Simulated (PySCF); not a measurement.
# What X3LYP and PBE0 cost for C5H4

C5H4 (SMILES C#CC1C=C1) has 9 atoms, and is taken here as neutral and with spin multiplicity 1. An NMR calculation at the PBE0/pcSseg-1 level (105 basis functions) needed 3.0 s in PySCF, on 1 thread of an AMD EPYC 9R45 (Zen 5). Every run below took under ten seconds.

Neighbour distances: C–C 1.20 to 1.51 Å, C–H 1.05 to 1.09 Å. NMR calculations, computed with PySCF 2.14.0 (with in-house routines). Settings: density fitting. Each one ran with 1 thread of an AMD EPYC 9R45 (Zen 5).

| Method | Basis | Mean C shielding (ppm) | Mean H shielding (ppm) | HOMO–LUMO gap (eV) | Wall time | Notes |
| --- | --- | --- | --- | --- | --- | --- |
| PBE0 | pcSseg-1 (105 functions) | 105.5 | 27.31 | 6.96 | 3.0 s |  |
| X3LYP | 6-31++G** (114 functions) | 121.9 | 27.27 | 6.67 | 4.1 s | continuum solvent, tetrahydrofuran; also field gradients |

No cost ratio is given, since the runs differ in settings.

Each time is the wall time of a single run on a host shared with other jobs, which makes it rough. The results hold for the settings shown, and need not be converged.
